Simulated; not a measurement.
# AlBSiH3: results and run times by method

AlBSiH3 has 6 atoms, and is taken here with a charge of −1 and with spin multiplicity 3, which need not be its ground state. A run at the PBE0/def2-TZVPD level (150 basis functions) needed 53 s, on 1 thread of an Intel Xeon Platinum 8259CL (Cascade Lake).

Neighbour distances include: Al–Si 2.29 Å, B–Si 1.98 Å, Al–B 2.12 Å, Al–H 1.62 to 1.86 Å. Single point, run with an electronic-structure code. Settings: def2-TZVPD (150 functions); unrestricted. PBE0 took 53 s on 1 thread of an Intel Xeon Platinum 8259CL (Cascade Lake). Result: energy −558.21607 hartree.

Another geometry was used too. Neighbour distances include: Al–Si 2.30 Å, B–Si 1.98 Å, Al–B 2.12 Å, Al–H 1.62 to 1.86 Å. Single point, run with an electronic-structure code. Settings: def2-SVPD (92 functions); unrestricted; no search from other starts. r²SCAN-D4 took 11 s on 1 thread of an Intel Xeon Platinum 8259CL (Cascade Lake). Result: energy −558.21173 hartree.

The PBE0/def2-TZVPD run was launched with `dft run input.yaml --threads 1 --pin off --max-ram 2610MiB --events-out events.jsonl --progress --plain --runs-dir runs`.

Times are wall-clock times, each measured once on a host shared with other jobs, which makes it rough. The program was a development build of December 2026, and later builds may differ in speed. Unless noted, its times include a search for a lower state from other starts. The results hold for the settings shown, and need not be converged.
